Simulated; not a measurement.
# How long does CCSDT(Q) take for AlN?

AlN has 2 atoms, and is taken here with a charge of −1 and with spin multiplicity 6, which need not be its ground state. A run at the CCSDT(Q)/aug-cc-pVDZ level (50 basis functions) took 26 s, on 1 thread of an Arm Neoverse V2.

Neighbour distances: Al–N 1.85 Å. Single points, computed with an electronic-structure code. Each one ran with 1 thread of an Arm Neoverse V2.

| Method | Basis | Energy (hartree) | Correlation energy (hartree) | Wall time | Notes |
| --- | --- | --- | --- | --- | --- |
| PBE | aug-cc-pVDZ (50 functions) | −296.77842 | – | 2.0 s | unrestricted |
| r²SCAN | aug-cc-pVDZ (50 functions) | −296.92930 | – | 7.5 s | unrestricted; also forces |
| HF | aug-cc-pVDZ (50 functions) | −296.24670 | – | 1.1 s | unrestricted |
| B3LYP | aug-cc-pVDZ (50 functions) | −296.99335 | – | 2.0 s | unrestricted |
| CAM-B3LYP | aug-cc-pVDZ (50 functions) | −296.94807 | – | 1.3 s | unrestricted |
| r²SCANh | aug-cc-pVDZ (50 functions) | −296.92589 | – | 5.5 s | unrestricted |
| B2PLYP | aug-cc-pVDZ (50 functions) | −296.80540 | – | 1.6 s | 6 frozen orbitals; unrestricted |
| RPA@PBE | aug-cc-pVDZ (50 functions) | −296.50641 | −0.28139 | 4.5 s | 6 frozen orbitals; unrestricted |
| CCSD(T) | aug-cc-pVDZ (50 functions) | −296.40857 | −0.16187 | 7.0 s | 6 frozen orbitals; unrestricted; also forces |
| CCSDT | cc-pVDZ (32 functions) | −296.37987 | −0.16255 | 15 s | no frozen orbitals; restricted open-shell |
| CCSDT(Q) | aug-cc-pVDZ (50 functions) | −296.41023 | −0.16354 | 26 s | 6 frozen orbitals; unrestricted |

No ratio to PBE/aug-cc-pVDZ is drawn for the higher levels, because of different settings or searches for a lower state. The highest filled level lies above zero in at least one run, where the extra charge is then held only by the finite basis. CCSDT(Q)/aug-cc-pVDZ lies 1.66 millihartree below CCSD(T)/aug-cc-pVDZ.

The CCSDT(Q)/aug-cc-pVDZ run was launched with `dft run in.yaml --threads 1 --pin off --events-out ev --progress --plain --max-ram 2393MiB`.

Times are wall-clock times, each measured once on a shared host, where other jobs can slow it. The program was a development build of December 2026, and later builds may differ in speed. Unless noted, its times include a search for a lower state from other starts. Results belong to these settings; their convergence is not shown here.
